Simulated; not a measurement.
# What HF and r²SCAN cost for C4H6F2O2S

C4H6F2O2S (SMILES C=C(OC(F)F)S(C)=O) has 15 atoms, and is taken here as neutral and with spin multiplicity 1. A run at the r²SCAN-D4/def2-SVP level (160 basis functions) took 2.4 s, on 4 threads of an Arm Neoverse V1.

Neighbour distances include: S–O 1.46 Å, C–S 1.85 Å, C–F 1.34 to 1.35 Å, C–O 1.36 to 1.38 Å. Single points, run with an electronic-structure code. Each run used 4 threads of an Arm Neoverse V1.

| Method | Basis | Energy (hartree) | Wall time | Notes |
| --- | --- | --- | --- | --- |
| r²SCAN-D4 | def2-SVP (160 functions) | −903.49565 | 2.4 s | no search from other starts |
| HF | STO-3G (55 functions) | −889.83605 | 0.26 s |  |

No cost ratio is given, since the runs differ in settings.

The r²SCAN-D4/def2-SVP run was launched with `dft run input.yaml --threads 4 --pin off --max-ram 7830MiB --events-out events.jsonl --progress --plain --runs-dir runs`.

Times are wall-clock times, each measured once on a host shared with other jobs, which makes it rough. The program was a development build of December 2026, and later builds may differ in speed. Unless noted, its times include a search for a lower state from other starts. The results hold for the settings shown, and need not be converged.
